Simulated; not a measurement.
What PBE and CCSD(T) cost for BSiH3ClF

BSiH3ClF has 7 atoms, and is taken here as neutral and with spin multiplicity 1. A run at the CCSD(T)/def2-TZVPP level (188 basis functions) needed 49 s, on 2 threads of an Arm Neoverse V2. Every run below took under a minute.

Neighbour distances include: Si–Cl 2.19 Å, B–Cl 2.13 Å, B–Si 1.97 Å, F–H 0.93 Å. No bond of normal length joins BSiH2Cl and HF, which come within 2.40 Å. Single points, computed with an electronic-structure code. Settings: def2-TZVPP (188 functions). Each one ran with 2 threads of an Arm Neoverse V2.

Method     Energy (hartree)  Correlation energy (hartree)  HOMO–LUMO gap (eV)  Wall time  Notes
PBE-D4     −875.76294        –                             –                   1.9 s
r²SCAN-D4  −876.11195        –                             –                   4.2 s
B3LYP-D4   −876.28242        –                             –                   2.5 s
PBE0-D4    −875.82919        –                             4.29                2.7 s
ωB97M-V    −876.14844        –                             –                   8.5 s
CCSD(T)    −875.07489        −0.74397                      –                   49 s       12 frozen orbitals

With matching settings and hardware, r²SCAN-D4 took about 2.1 times as long as PBE-D4, ωB97M-V about 4.4 times and CCSD(T) about 25 times.

The CCSD(T) run was launched with:
    dft run in.yaml --threads 2 --pin off --events-out ev --progress --plain --max-ram 4352MiB

Each time is the wall time of a single run on a host shared with other jobs, which makes it rough. The times of the program are those of a development build of December 2026. Unless noted, its times include a search for a lower state from other starts. Results belong to these settings; their convergence is not shown here.
